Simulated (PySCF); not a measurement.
C3H7AlCl at 3 levels of theory: results, times and hardware

C3H7AlCl (SMILES C=C[CH2][AlH2-][Cl]) has 12 atoms, and is taken here with a charge of −1 and with spin multiplicity 1. An NMR calculation at the B3LYP/IGLO-II level (178 basis functions) needed 22 s in PySCF, on 1 thread of an Arm Neoverse N1. Every run below took under a minute.

Neighbour distances include: Al–Cl 2.09 Å, Al–C 2.08 Å, C–C 1.33 to 1.46 Å, Al–H 1.59 to 1.60 Å. NMR calculations, computed with PySCF 2.14.0 (with in-house routines). Settings: density fitting. Hardware for each run: 1 thread of an Arm Neoverse N1.

Method  Basis                     Mean C shielding (ppm)  Mean H shielding (ppm)  HOMO–LUMO gap (eV)  Wall time  Notes
B3LYP   IGLO-II (178 functions)   88.4                    28.50                   6.06                22 s       also field gradients
PBE0    pcSseg-1 (134 functions)  91.4                    28.06                   6.56                17 s       also field gradients
X3LYP   pcSseg-1 (134 functions)  86.0                    28.24                   6.29                14 s

No ratio to B3LYP/IGLO-II is drawn for PBE0/pcSseg-1 or X3LYP/pcSseg-1, since the runs differ in settings.

Times are wall-clock times, each measured once on a shared host, where other jobs can slow it. The results hold for the settings shown, and need not be converged.
